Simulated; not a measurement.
# The cost of calculations on Ta24N39H

The system is a supercell of composition Ta24N39H with a charge of +1 per cell. A run at the HSE06 level (64 atoms, 1×1×1 shifted k mesh) took 68 s, on one NVIDIA H100 GPU and 4 threads of an AMD EPYC 7R13 (Zen 3), building on an earlier run. Every run below took under five minutes.

Cell: 64 atoms, edges of 7.755, 10.212 and 10.235 Å, angles of 90°, 12.67 Å³ per atom. Single points with forces, run with an electronic-structure code. Settings: a 1×1×1 shifted k mesh; spin-polarised; total moment held. Each one ran with one NVIDIA H100 GPU and 4 threads of an AMD EPYC 7R13 (Zen 3).

| Method | Basis | Gap (eV) | Largest force (eV/Å) | Net moment (μB) | Wall time | Notes |
| --- | --- | --- | --- | --- | --- | --- |
| PBEsol | PAW (an earlier set), 550 eV | 0.11 | 0.016 | 1.00 | 3.2 s |  |
| r²SCAN | PAW (an earlier set), 500 eV | 0.21 | 0.289 | 1.00 | 13 s |  |
| HSE06 | PAW (an earlier set), 420 eV | 0.60 | 0.366 | 1.00 | 68 s | started from an earlier run; also populations, field gradients and analysis of states |

No ratio to PBEsol is drawn for r²SCAN or HSE06, since the runs differ in settings. At one k point in this cell, the results of HSE06 may be off.

Times are wall-clock times, each measured once on a shared host, where other jobs can slow it. Other jobs may have used the GPU too. The times of the program are those of a development build of December 2026. With spin, its times can include a search for a lower state. Gaps lie between the cell's highest filled and lowest empty level on the k mesh. The 1×1×1 mesh is coarse, and a denser one would cost more. The results hold for the settings shown, and need not be converged.
